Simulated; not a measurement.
# Be4SeO3: results and run times by method

The system is a crystal of composition Be4SeO3. A run at the r²SCAN level (8 atoms, 6×6×6 k mesh) took 9.9 s, on 2 threads of an Arm Neoverse N1. Every run below took under ten seconds.

Cell: 8 atoms, space group P-43m, edges of 4.186 Å, angles of 90°, 9.17 Å³ per atom. Single points with forces and stress, run with an electronic-structure code. Settings: a 6×6×6 k mesh; no spin polarisation. Each run used 2 threads of an Arm Neoverse N1.

| Method | Basis | Gap (eV) | Pressure (GPa) | Largest force (eV/Å) | Wall time | Notes |
| --- | --- | --- | --- | --- | --- | --- |
| PBE | PAW, 420 eV | 1.44 | 2.8 | 0.079 | 5.0 s | also bands on a path |
| r²SCAN | PAW, 500 eV | 2.09 | 0.0 | 0.005 | 9.9 s |  |

No cost ratio is given, since the runs differ in settings.

The r²SCAN run was launched with `dft run input.yaml --threads 2 --pin off --max-ram 3686MiB --backend cpu --events-out ev --progress --plain --runs-dir out`.

Each time is the wall time of a single run on a host shared with other jobs, which makes it rough. The program was a development build of December 2026, and later builds may differ in speed. Gaps are read on the k mesh, which can miss the band edges. Results belong to these settings; their convergence is not shown here.
